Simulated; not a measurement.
# CHClOSeZn: results and run times by method

CHClOSeZn has 6 atoms, and is taken here as neutral and with spin multiplicity 1. A run at the CCSD(T)/def2-TZVPP level (230 basis functions) needed 4.4 min, on 4 threads of an Arm Neoverse V1. Every run below took under five minutes.

Neighbour distances include: Zn–Se 2.39 Å, Zn–Cl 2.11 Å, C–Se 1.87 Å, Zn–O 2.19 Å. Single points, run with an electronic-structure code. Each run used 4 threads of an Arm Neoverse V1.

| Method | Basis | Energy (hartree) | Correlation energy (hartree) | HOMO–LUMO gap (eV) | Dipole (D) | Wall time | Notes |
| --- | --- | --- | --- | --- | --- | --- | --- |
| BLYP-D4 | def2-TZVPP (230 functions) | −4755.34860 | – | 3.68 | – | 2.6 s |  |
| revPBE-D4 | def2-TZVPP (230 functions) | −4754.81709 | – | 3.74 | – | 2.8 s |  |
| B97M-V | def2-TZVPP (230 functions) | −4754.29961 | – | 4.22 | – | 14 s |  |
| r²SCAN-D4 | def2-TZVPP (230 functions) | −4755.12896 | – | 4.13 | 3.23 | 7.5 s | also forces |
| HSE06-D4 | def2-TZVPP (230 functions) | −4754.42230 | – | 4.98 | – | 6.0 s |  |
| PBE0-D4 | def2-TZVPP (230 functions) | −4754.43360 | – | 5.76 | – | 5.5 s |  |
| r²SCAN0-D4 | def2-TZVPP (230 functions) | −4755.06034 | – | 6.04 | – | 8.5 s |  |
| B2PLYP | def2-TZVPP (230 functions) | −4754.37008 | – | – | – | 8.5 s | 25 frozen orbitals |
| MP2 | def2-QZVPP (403 functions) | −4752.45013 | −1.72334 | – | – | 26 s | 25 frozen orbitals |
| RPA@PBE | def2-TZVPP (230 functions) | −4752.43125 | −1.91316 | – | – | 6.5 s | 25 frozen orbitals |
| CCSD(T) | def2-TZVPP (230 functions) | −4751.97877 | −1.35983 | – | – | 4.4 min | 25 frozen orbitals |

With matching settings and hardware, B2PLYP/def2-TZVPP took about 3.3 times as long as BLYP-D4/def2-TZVPP, RPA@PBE/def2-TZVPP about 2.5 times and CCSD(T)/def2-TZVPP about 100 times. No ratio to BLYP-D4/def2-TZVPP is drawn for r²SCAN-D4/def2-TZVPP or MP2/def2-QZVPP, since the runs differ in settings.

The CCSD(T)/def2-TZVPP run was launched with `dft run in.yaml --threads 4 --pin off --events-out ev --progress --plain --max-ram 10444MiB`.

Each time is the wall time of a single run on a shared host, where other jobs can slow it. The program was a development build of December 2026, and later builds may differ in speed. Unless noted, its times include a search for a lower state from other starts. The results hold for the settings shown, and need not be converged.
